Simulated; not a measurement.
What HF and r²SCAN cost for CH4AlBNa

CH4AlBNa has 8 atoms, and is taken here as neutral and with spin multiplicity 2. A run at the r²SCAN-D4/def2-SVP level (81 basis functions) needed 6.0 s, on 1 thread of an Arm Neoverse V1. Every run below took under ten seconds.

Neighbour distances include: Al–C 1.94 Å, Al–B 2.54 Å, Na–B 2.39 Å, B–C 1.42 Å. Single points, computed with an electronic-structure code. Settings: unrestricted. Each run used 1 thread of an Arm Neoverse V1.

Method     Basis                    Energy (hartree)  Wall time  Notes
r²SCAN-D4  def2-SVP (81 functions)  −469.71477        6.0 s      no search from other starts
HF         STO-3G (32 functions)    −462.82878        0.26 s

No cost ratio is given, since the runs differ in settings. ⟨S²⟩ of the unrestricted determinant reaches 0.99, against 0.75 for a pure spin state.

The r²SCAN-D4/def2-SVP run was launched with:
    dft run input.yaml --threads 1 --pin off --max-ram 2610MiB --events-out events.jsonl --progress --plain --runs-dir runs

Each time is the wall time of a single run on a host shared with other jobs, which makes it rough. The times of the program are those of a development build of December 2026. Unless noted, its times include a search for a lower state from other starts. Results belong to these settings; their convergence is not shown here.
